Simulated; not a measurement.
# How long does r²SCAN take for Be3Se4?

The system is a crystal of composition Be3Se4. A run at the r²SCAN level (7 atoms, 10×10×4 k mesh) took 31 s, on 1 thread of an Intel Xeon 6975P-C (Granite Rapids). Every run below took under a minute.

Cell: 7 atoms, space group P-4m2, edges of 3.558, 3.558 and 11.047 Å, angles of 90°, 19.97 Å³ per atom. Single points with forces and stress, run with an electronic-structure code. Settings: no spin polarisation. Hardware for each run: 1 thread of an Intel Xeon 6975P-C (Granite Rapids).

| Method | Basis | k mesh | Gap (eV) | Pressure (GPa) | Largest force (eV/Å) | Wall time |
| --- | --- | --- | --- | --- | --- | --- |
| PBE | PAW, 420 eV | 6×6×2 | none | 0.0 | 0.029 | 4.1 s |
| r²SCAN | PAW, 500 eV | 10×10×4 | none | −0.7 | 0.028 | 31 s |

No cost ratio is given, since the runs differ in settings.

The r²SCAN run was launched with `dft run input.yaml --threads 1 --pin off --max-ram 2560MiB --backend cpu --events-out ev --progress --plain --runs-dir out`.

Times are wall-clock times, each measured once on a host shared with other jobs, which makes it rough. The times of the program are those of a development build of December 2026. The results hold for the settings shown, and need not be converged.
